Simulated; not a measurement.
# What MP2 and CCSD(T) cost for C5H7AlO

C5H7AlO has 14 atoms, and is taken here as neutral and with spin multiplicity 1. A run at the CCSD(T)/def2-SVP level (137 basis functions) took 13 s, on 2 threads of an Intel Xeon 6975P-C (Granite Rapids). Every run below took under a minute.

Neighbour distances include: Al–O 1.74 Å, Al–C 2.01 to 2.13 Å, C–O 1.35 Å, C–C 1.30 to 1.36 Å. Single points, run with an electronic-structure code. Each run used 2 threads of an Intel Xeon 6975P-C (Granite Rapids).
- MP2 (def2-TZVPP, 326 functions; 11 frozen orbitals): 11 s; energy −511.37617 hartree, correlation energy −1.11099 hartree
- CCSD(T) (def2-SVP, 137 functions; 11 frozen orbitals): 13 s; energy −510.86907 hartree, correlation energy −0.99786 hartree

No ratio is drawn from the two times, since the runs differ in settings.

The CCSD(T)/def2-SVP run was launched with `dft run input.yaml --threads 2 --pin off --max-ram 5220MiB --events-out events.jsonl --progress --plain --runs-dir runs`.

Each time is the wall time of a single run on a shared host, where other jobs can slow it. The times of the program are those of a development build of December 2026. Unless noted, its times include a search for a lower state from other starts. The results hold for the settings shown, and need not be converged.
